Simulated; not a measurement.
# How long does CCSD(T) take for Be5O6?

Be5O6 has 11 atoms, and is taken here with a charge of +1 and with spin multiplicity 2. A run at the CCSD(T)/def2-SVP level (129 basis functions) finished in 5.3 min, on 4 threads of an Arm Neoverse V2, building on an earlier run.

Neighbour distances: O–O 1.55 Å, Be–O 1.43 to 1.61 Å. Single points, computed with an electronic-structure code. Settings: unrestricted; no search from other starts. Each run used 4 threads of an Arm Neoverse V2.

| Method | Basis | Energy (hartree) | Correlation energy (hartree) | Wall time | Notes |
| --- | --- | --- | --- | --- | --- |
| PBE-D4 | def2-TZVP (281 functions) | −524.85949 | – | 12 s | started from an earlier run |
| B3LYP-D4 | def2-TZVP (281 functions) | −525.50564 | – | 32 s | started from an earlier run |
| PBE0-D4 | def2-TZVP (281 functions) | −524.83341 | – | 32 s |  |
| CCSD(T) | def2-SVP (129 functions) | −523.31021 | −1.26376 | 5.3 min | 6 frozen orbitals; started from an earlier run |

No ratio to PBE-D4/def2-TZVP is drawn for B3LYP-D4/def2-TZVP, PBE0-D4/def2-TZVP or CCSD(T)/def2-SVP, because of different settings or a start from an earlier run. ⟨S²⟩ of the unrestricted determinant reaches 0.96, against 0.75 for a pure spin state. The T1 diagnostic reaches 0.066, so coupled cluster is less dependable here than usual.

The CCSD(T)/def2-SVP run was launched with `dft run in.yaml --threads 4 --pin off --events-out ev --progress --plain --max-ram 4787MiB`.

Times are wall-clock times, each measured once on a shared host, where other jobs can slow it. The program was a development build of December 2026, and later builds may differ in speed. The results hold for the settings shown, and need not be converged.
